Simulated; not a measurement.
Timings for HgF2: PBE, CCSD(T) and more

HgF2 has 3 atoms, and is taken here with a charge of −1 and with spin multiplicity 2. A run at the CCSD(T)/def2-TZVPPD level (142 basis functions) took 40 s, on 4 threads of an Arm Neoverse V2, building on an earlier run. Every run below took under a minute.

Neighbour distances: Hg–F 2.24 Å. Single points, computed with an electronic-structure code. Settings: unrestricted; no search from other starts; core potential; started from an earlier run. Each one ran with 4 threads of an Arm Neoverse V2.

Method        Basis                        Energy (hartree)  Correlation energy (hartree)  Wall time  Notes
LDA           def2-TZVPD (126 functions)   −351.83538        –                             0.55 s
PBE-D4        def2-TZVPD (126 functions)   −353.17638        –                             1.0 s
r²SCAN-D4     def2-TZVPD (126 functions)   −353.30314        –                             2.6 s
B3LYP-D4      def2-TZVPD (126 functions)   −353.38040        –                             1.6 s
CAM-B3LYP-D4  def2-TZVPD (126 functions)   −353.23485        –                             1.6 s
ωB97X-V       def2-TZVPD (126 functions)   −353.20547        –                             3.4 s
MP2           def2-TZVPD (126 functions)   −352.47811        −0.98112                      0.95 s     2 frozen orbitals
RPA@PBE       def2-TZVPD (126 functions)   −352.80914        −1.38057                      2.0 s      2 frozen orbitals
CCSD(T)       def2-TZVPPD (142 functions)  −352.67638        −1.17862                      40 s       2 frozen orbitals

No ratio to PBE-D4/def2-TZVPD is drawn for the higher levels, because of different settings or a start from an earlier run. The highest filled level lies above zero in at least one run, where the extra charge is then held only by the finite basis.

The CCSD(T)/def2-TZVPPD run was launched with:
    dft run in.yaml --threads 4 --pin off --events-out ev --progress --plain --max-ram 3916MiB

Times are wall-clock times, each measured once on a shared host, where other jobs can slow it. The program was a development build of December 2026, and later builds may differ in speed. Results belong to these settings; their convergence is not shown here.
